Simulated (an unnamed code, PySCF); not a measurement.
C2H9BOSi: PBE0 and B3LYP

C2H9BOSi has 14 atoms, and is taken here as neutral and with spin multiplicity 1. A run at the B3LYP-D3(BJ)/def2-TZVP level (215 basis functions) needed 19 s in PySCF, on 1 thread of an Intel Xeon at 2.7 GHz.

Neighbour distances at the start include: Si–C 1.83 Å, C–O 1.35 Å, B–O 1.45 Å, B–C 1.59 Å. Geometry optimisation, run with the unnamed code. Settings: 6-31G* (97 functions), PBE0, on 2 threads of an Intel Xeon 6975P-C (Granite Rapids). Result: energy −470.86826 hartree, dipole 1.50 D.

Another geometry was used too. Neighbour distances include: Si–C 1.90 Å, C–O 1.41 Å, B–O 1.33 Å, B–C 1.58 Å. Single point, run with PySCF 2.14.0 (with in-house routines). Settings: def2-TZVP (215 functions); density fitting. B3LYP-D3(BJ) took 19 s on 1 thread of an Intel Xeon at 2.7 GHz. Result: energy −471.36196 hartree, HOMO–LUMO gap 7.61 eV, dipole 1.75 D.

The PBE0/6-31G* run was launched with:
    dft run input.yaml --threads 2 --pin off --max-ram 3072MiB --backend cpu --events-out ev --progress --plain --runs-dir out

Each time is the wall time of a single run on a shared host, where other jobs can slow it. The unnamed code was a development build of December 2026. Results belong to these settings; their convergence is not shown here.
